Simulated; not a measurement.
# What PBE and r²SCAN cost for W3Se2S4

The system is a crystal of composition W3Se2S4. A relaxation of cell and atoms at the r²SCAN level (9 atoms, 12×12×1 k mesh) took 2.5 min, on 1 thread of a virtual AMD Turin (Zen 5).

Starting cell: 9 atoms, space group P-6m2, edges of 3.226, 3.226 and 29.168 Å, angles of 90°, 90° and 120°, 29.21 Å³ per atom. Relaxations of cell and atoms, run with an electronic-structure code. Settings: no spin polarisation.

| Method | Basis | k mesh | Relaxed volume (Å³/atom) | Gap (eV) | Wall time | Hardware | Notes |
| --- | --- | --- | --- | --- | --- | --- | --- |
| PBE | PAW, 420 eV | 12×12×1 | 30.60 | 0.86 | 4.6 min | 1 thread, Arm Neoverse V2 |  |
| PBEsol | PAW, 420 eV | 9×9×2 | 27.98 | 1.10 | 26 s | 4 threads, Intel Xeon 6975P-C (Granite Rapids) |  |
| r²SCAN | PAW, 500 eV | 12×12×1 | 29.13 | 1.00 | 2.5 min | 1 thread, virtual AMD Turin (Zen 5) | also fields on a grid |

No ratio to PBE is drawn for r²SCAN, since the runs differ in hardware and settings.

The r²SCAN run was launched with `dft run input.yaml --threads 1 --pin off --max-ram 3072MiB --backend cpu --events-out ev --progress --plain --runs-dir out`.

Times are wall-clock times, each measured once on a host shared with other jobs, which makes it rough. The program was a development build of December 2026, and later builds may differ in speed. Gaps are read on the k mesh, which can miss the band edges. The results hold for the settings shown, and need not be converged.
